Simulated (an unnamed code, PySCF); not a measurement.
# Timings for C2H7InS: PBE, CCSD(T) and more

C2H7InS (SMILES [CH3][In]([CH3])[SH]) has 11 atoms, and is taken here as neutral and with spin multiplicity 1. A run at the CCSD(T)/def2-TZVPP level (252 basis functions) took 79 s in the unnamed code, on 4 threads of an Intel Xeon Platinum 8581C (Emerald Rapids).

Neighbour distances: In–S 2.41 Å, In–C 2.15 Å, S–H 1.34 Å, C–H 1.09 Å. Single points, computed with the unnamed code. Settings: core potential. Each run used 4 threads of an Intel Xeon Platinum 8581C (Emerald Rapids).

| Method | Basis | Energy (hartree) | Correlation energy (hartree) | HOMO–LUMO gap (eV) | Dipole (D) | Wall time | Notes |
| --- | --- | --- | --- | --- | --- | --- | --- |
| LDA | def2-TZVPP (252 functions) | −666.35611 | – | 4.10 | – | 0.80 s |  |
| BLYP-D4 | def2-TZVPP (252 functions) | −668.74228 | – | 4.09 | – | 1.2 s |  |
| B97M-V | def2-TZVPP (252 functions) | −668.72888 | – | 4.55 | – | 4.1 s |  |
| r²SCAN-D4 | def2-TZVPP (252 functions) | −668.82160 | – | 4.73 | 2.50 | 2.4 s | also forces |
| BHLYP-D4 | def2-TZVPP (252 functions) | −668.70094 | – | 7.75 | – | 1.9 s |  |
| HSE06-D4 | def2-TZVPP (252 functions) | −668.57890 | – | 5.33 | – | 1.9 s |  |
| PBE0-D4 | def2-TZVPP (252 functions) | −668.59338 | – | 6.09 | – | 1.8 s |  |
| B2PLYP | def2-TZVPP (252 functions) | −668.40576 | – | – | – | 3.3 s | 11 frozen orbitals |
| MP2 | def2-QZVPP (476 functions) | −667.70150 | −1.06013 | – | – | 14 s | 11 frozen orbitals |
| RPA@PBE | def2-TZVPP (252 functions) | −667.91293 | −1.34079 | – | – | 4.6 s | 11 frozen orbitals |
| CCSD(T) | def2-TZVPP (252 functions) | −667.53058 | −0.90572 | – | – | 79 s | 11 frozen orbitals |

With matching settings and hardware, B2PLYP/def2-TZVPP took about 2.6 times as long as BLYP-D4/def2-TZVPP, RPA@PBE/def2-TZVPP about 3.7 times and CCSD(T)/def2-TZVPP about 63 times. No ratio to BLYP-D4/def2-TZVPP is drawn for r²SCAN-D4/def2-TZVPP or MP2/def2-QZVPP, since the runs differ in settings.

Neighbour distances: In–S 2.41 Å, In–C 2.15 Å, S–H 1.34 Å, C–H 1.09 Å. Single points, run with PySCF 2.14.0. Settings: density fitting; core potential. Each one ran with 4 threads of an Intel Xeon Platinum 8259CL (Cascade Lake).

| Method | Basis | Energy (hartree) | Correlation energy (hartree) | HOMO–LUMO gap (eV) | Dipole (D) | Notes |
| --- | --- | --- | --- | --- | --- | --- |
| PBE-D4 | def2-TZVPP (252 functions) | −668.54519 | – | 4.23 | 2.38 |  |
| r²SCAN-D4 | def2-TZVPP (252 functions) | −668.82170 | – | 4.74 | 2.50 |  |
| PBE0-D4 | def2-TZVPP (252 functions) | −668.59342 | – | 6.10 | 2.51 |  |
| PBE-QIDH | def2-TZVPP (252 functions) | −668.28800 | – | – | – | 11 frozen orbitals |
| MP2 | def2-TZVPP (252 functions) | −667.45834 | −0.83360 | – | – | 11 frozen orbitals |
| CCSD(T) | def2-TZVP (191 functions) | −667.50627 | −0.88432 | – | – | 11 frozen orbitals |

The CCSD(T)/def2-TZVPP run was launched with `dft run in.yaml --threads 4 --pin off --events-out ev --progress --plain --max-ram 10444MiB`.

Times are wall-clock times, each measured once on a shared host, where other jobs can slow it. The times of the unnamed code are those of a development build of December 2026. Unless noted, its times include a search for a lower state from other starts. The results hold for the settings shown, and need not be converged.
